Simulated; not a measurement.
# The cost of calculations on InN2H5

InN2H5 (SMILES N[NH][InH2]) has 8 atoms, and is taken here as neutral and with spin multiplicity 1. A run at the r²SCAN-D4/def2-SVP level (79 basis functions) took 5.8 s, on 1 thread of an Intel Xeon at 2.5 GHz (Skylake/Cascade Lake). Every run below took under ten seconds.

Neighbour distances: In–N 2.13 Å, N–N 1.46 Å, In–H 1.73 to 1.75 Å, N–H 1.02 Å. Single points, run with an electronic-structure code. Hardware for each run: 1 thread of an Intel Xeon at 2.5 GHz (Skylake/Cascade Lake).
- r²SCAN-D4 (def2-SVP, 79 functions; no search from other starts; core potential): 5.8 s; energy −302.47213 hartree, HOMO–LUMO gap 2.27 eV
- HF (STO-3G, 42 functions): 2.8 s; energy −5793.20165 hartree

No cost ratio is given, since the runs differ in settings. A busy host probably lengthened the run of HF/STO-3G.

The r²SCAN-D4/def2-SVP run was launched with `dft run input.yaml --threads 1 --pin off --max-ram 2610MiB --events-out events.jsonl --progress --plain --runs-dir runs`.

Each time is the wall time of a single run on a shared host, where other jobs can slow it. The times of the program are those of a development build of December 2026. Unless noted, its times include a search for a lower state from other starts. Results belong to these settings; their convergence is not shown here.
